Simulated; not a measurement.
# The cost of calculations on C5H6O3S

C5H6O3S (SMILES O=C1COCSC1=CO) has 15 atoms, and is taken here as neutral and with spin multiplicity 1. A run at the CCSD(T)/def2-SVP level (160 basis functions) took 2.6 min, on 2 threads of an Arm Neoverse V1. Every run below took under five minutes.

Neighbour distances include: C–S 1.79 to 1.85 Å, C–O 1.22 to 1.41 Å, C–C 1.36 to 1.53 Å, O–H 0.98 Å. Single points, computed with an electronic-structure code. Hardware for each run: 2 threads of an Arm Neoverse V1.
- MP2 (def2-TZVPP, 374 functions; 13 frozen orbitals): 39 s; energy −816.75460 hartree, correlation energy −1.66919 hartree
- CCSD(T) (def2-SVP, 160 functions; 13 frozen orbitals): 2.6 min; energy −815.89086 hartree, correlation energy −1.43448 hartree

No cost ratio is given, since the runs differ in settings.

Another geometry was used too. Neighbour distances include: C–S 1.78 to 1.84 Å, C–O 1.23 to 1.41 Å, C–C 1.36 to 1.52 Å, O–H 1.00 Å. Single point, computed with an electronic-structure code. Settings: def2-SVP (160 functions); no search from other starts. r²SCAN-D4 took 5.7 s on 2 threads of an Arm Neoverse V1. Result: energy −817.29474 hartree, HOMO–LUMO gap 2.63 eV.

The CCSD(T)/def2-SVP run was launched with `dft run input.yaml --threads 2 --pin off --max-ram 5220MiB --events-out events.jsonl --progress --plain --runs-dir runs`.

Times are wall-clock times, each measured once on a shared host, where other jobs can slow it. The program was a development build of December 2026, and later builds may differ in speed. Unless noted, its times include a search for a lower state from other starts. Results belong to these settings; their convergence is not shown here.
